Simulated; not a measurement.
What PBE and r²SCAN cost for Sr2HgSn

The system is a crystal of composition Sr2HgSn. A relaxation of cell and atoms at the r²SCAN level (4 atoms, 8×8×8 k mesh) took 59 s, on 1 thread of an Arm Neoverse V1. Every run below took under a minute.

Starting cell: 4 atoms, space group Fm-3m, edges of 5.701 Å, angles of 60°, 32.75 Å³ per atom. Relaxations of cell and atoms, run with an electronic-structure code. Settings: an 8×8×8 k mesh; no spin polarisation.

Method  Basis        Relaxed volume (Å³/atom)  Gap (eV)  Wall time  Hardware
PBE     PAW, 420 eV  33.14                     0.34      20 s       1 thread, Arm Neoverse V2
r²SCAN  PAW, 500 eV  32.61                     0.40      59 s       1 thread, Arm Neoverse V1

No cost ratio is given, since the runs differ in hardware and settings.

The r²SCAN run was launched with:
    dft run input.yaml --threads 1 --pin off --max-ram 2560MiB --backend cpu --events-out ev --progress --plain --runs-dir out

Each time is the wall time of a single run on a shared host, where other jobs can slow it. The times of the program are those of a development build of December 2026. Gaps are read on the k mesh, which can miss the band edges. Results belong to these settings; their convergence is not shown here.
